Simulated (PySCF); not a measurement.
The cost of calculations on C12H14

C12H14 (SMILES C#CC(C=C)C1=CC2CCC1C2) has 26 atoms, and is taken here as neutral and with spin multiplicity 1. An NMR calculation at the PBE0/pcSseg-1 level (274 basis functions) needed 44 s in PySCF, on 2 threads of an Intel Xeon at 2.6 GHz.

Neighbour distances: C–C 1.21 to 1.56 Å, C–H 1.07 to 1.11 Å. NMR calculations, run with PySCF 2.14.0 (with in-house routines). Settings: pcSseg-1 (274 functions); density fitting. Hardware for each run: 2 threads of an Intel Xeon at 2.6 GHz.

Method  Mean C shielding (ppm)  Mean H shielding (ppm)  HOMO–LUMO gap (eV)  Wall time  Notes
KT2     106.7                   28.17                   4.72                61 s
PBE0    103.4                   28.28                   6.81                44 s       also field gradients

No ratio is drawn from the two times, since the runs differ in settings.

Times are wall-clock times, each measured once on a shared host, where other jobs can slow it. Results belong to these settings; their convergence is not shown here.
